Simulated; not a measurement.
# Timings for C5H7F2NS: r²SCAN, CCSD(T) and more

C5H7F2NS (SMILES FC(F)C1CCC(=S)N1) has 16 atoms, and is taken here as neutral and with spin multiplicity 1. A run at the CCSD(T)/def2-SVP level (165 basis functions) took 1.7 min, on 4 threads of an Arm Neoverse V1. Every run below took under five minutes.

Neighbour distances include: C–S 1.65 Å, C–F 1.37 Å, C–N 1.36 to 1.45 Å, C–C 1.52 to 1.55 Å. Single points, computed with an electronic-structure code. Each one ran with 4 threads of an Arm Neoverse V1.
- MP2 (def2-TZVPP, 388 functions; 13 frozen orbitals): 19 s; energy −846.16000 hartree, correlation energy −1.69015 hartree
- CCSD(T) (def2-SVP, 165 functions; 13 frozen orbitals): 1.7 min; energy −845.24879 hartree, correlation energy −1.43996 hartree

No cost ratio is given, since the runs differ in settings.

Another geometry was used too. Neighbour distances include: C–S 1.63 Å, C–F 1.35 to 1.36 Å, C–N 1.35 to 1.44 Å, C–C 1.50 to 1.54 Å. Single point, run with an electronic-structure code. Settings: def2-SVP (165 functions); no search from other starts. r²SCAN-D4 took 3.3 s on 4 threads of an Arm Neoverse V1. Result: energy −846.67588 hartree.

The CCSD(T)/def2-SVP run was launched with `dft run input.yaml --threads 4 --pin off --max-ram 7830MiB --events-out events.jsonl --progress --plain --runs-dir runs`.

Times are wall-clock times, each measured once on a host shared with other jobs, which makes it rough. The times of the program are those of a development build of December 2026. Unless noted, its times include a search for a lower state from other starts. The results hold for the settings shown, and need not be converged.
